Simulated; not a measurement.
# The cost of calculations on CH3NSn

CH3NSn has 6 atoms, and is taken here with a charge of +1 and with spin multiplicity 2. A run at the PBE0-D4/def2-TZVP level (130 basis functions) needed 1.4 s, on 4 threads of an Arm Neoverse V1, building on an earlier run. Every run below took under ten seconds.

Neighbour distances: Sn–N 2.25 Å, C–N 1.15 Å, Sn–H 1.73 Å, C–H 1.08 Å. Single points, run with an electronic-structure code. Settings: def2-TZVP (130 functions); unrestricted; no search from other starts; core potential; started from an earlier run. Each one ran with 4 threads of an Arm Neoverse V1.

| Method | Energy (hartree) | Wall time |
| --- | --- | --- |
| PBE-D4 | −308.54890 | 1.1 s |
| PBE0-D4 | −308.55770 | 1.4 s |

No ratio is drawn from the two times, because of a start from an earlier run.

The PBE0-D4 run was launched with `dft run in.yaml --threads 4 --pin off --events-out ev --progress --plain --max-ram 3916MiB`.

Times are wall-clock times, each measured once on a host shared with other jobs, which makes it rough. The program was a development build of December 2026, and later builds may differ in speed. The results hold for the settings shown, and need not be converged.
